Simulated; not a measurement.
Cr3Rh at 2 levels of theory: results, times and hardware

The system is a crystal of composition Cr3Rh. A run at the r²SCAN level (4 atoms, 12×12×12 k mesh) took 34 s, on 1 thread of an Intel Xeon at 2.5 GHz (Skylake/Cascade Lake).

Cell: 4 atoms, space group Fm-3m, edges of 4.189 Å, angles of 60°, 13.00 Å³ per atom. Single points with forces and stress, computed with an electronic-structure code. Settings: a 12×12×12 k mesh; no spin polarisation. Each run used 1 thread of an Intel Xeon at 2.5 GHz (Skylake/Cascade Lake).

Method  Basis        Gap (eV)  Pressure (GPa)  Wall time  Notes
PBE     PAW, 420 eV  none      −10.3           13 s
r²SCAN  PAW, 500 eV  none      −15.8           34 s       also fields on a grid

No ratio is drawn from the two times, since the runs differ in settings.

The r²SCAN run was launched with:
    dft run input.yaml --threads 1 --pin off --max-ram 2560MiB --backend cpu --events-out ev --progress --plain --runs-dir out

Each time is the wall time of a single run on a host shared with other jobs, which makes it rough. The times of the program are those of a development build of December 2026. The results hold for the settings shown, and need not be converged.
